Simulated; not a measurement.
# CH7ClSi3: results and run times by method

CH7ClSi3 has 12 atoms, and is taken here as neutral and with spin multiplicity 1. A run at the r²SCAN-D4/def2-SVP level (121 basis functions) finished in 4.5 s, on 2 threads of an Intel Xeon at 2.5 GHz (Skylake/Cascade Lake). Every run below took under ten seconds.

Neighbour distances include: Si–Cl 2.09 Å, Si–Si 2.31 Å, Si–C 1.91 to 1.92 Å, Si–H 1.47 Å. Single points, computed with an electronic-structure code. Hardware for each run: 2 threads of an Intel Xeon at 2.5 GHz (Skylake/Cascade Lake).

| Method | Basis | Energy (hartree) | Wall time | Notes |
| --- | --- | --- | --- | --- |
| r²SCAN-D4 | def2-SVP (121 functions) | −1370.41580 | 4.5 s | no search from other starts |
| HF | STO-3G (48 functions) | −1352.92345 | 0.80 s |  |

No cost ratio is given, since the runs differ in settings.

The r²SCAN-D4/def2-SVP run was launched with `dft run input.yaml --threads 2 --pin off --max-ram 4350MiB --events-out events.jsonl --progress --plain --runs-dir runs`.

Times are wall-clock times, each measured once on a host shared with other jobs, which makes it rough. The program was a development build of December 2026, and later builds may differ in speed. Unless noted, its times include a search for a lower state from other starts. Results belong to these settings; their convergence is not shown here.
